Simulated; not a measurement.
# What PBE and r²SCAN cost for WMo3S8

The system is a crystal of composition WMo3S8. A run at the r²SCAN level (12 atoms, 6×6×6 k mesh) finished in 2.4 min, on 4 threads of an Arm Neoverse N1. Every run below took under five minutes.

Cell: 12 atoms, space group R-3m, edges of 7.675 Å, angles of 49.2°, 19.85 Å³ per atom. Single points with forces, stress, bands on a path, DOS, populations and fields on a grid, run with an electronic-structure code. Settings: a 6×6×6 k mesh; no spin polarisation. Each run used 4 threads of an Arm Neoverse N1.
- LDA (plane waves to 420 eV with PAW): 78 s; no gap, pressure −6.8 GPa, largest force 0.487 eV/Å
- PBE (plane waves to 420 eV with PAW): 74 s; no gap, pressure 0.0 GPa, largest force 0.003 eV/Å
- r²SCAN (plane waves to 500 eV with PAW): 2.4 min; no gap, pressure −1.3 GPa, largest force 0.266 eV/Å

No ratio to PBE is drawn for r²SCAN, since the runs differ in settings.

The r²SCAN run was launched with `dft run input.yaml --threads 4 --pin off --max-ram 8192MiB --backend cpu --events-out ev --progress --plain --runs-dir out`.

Times are wall-clock times, each measured once on a shared host, where other jobs can slow it. The program was a development build of December 2026, and later builds may differ in speed. Results belong to these settings; their convergence is not shown here.
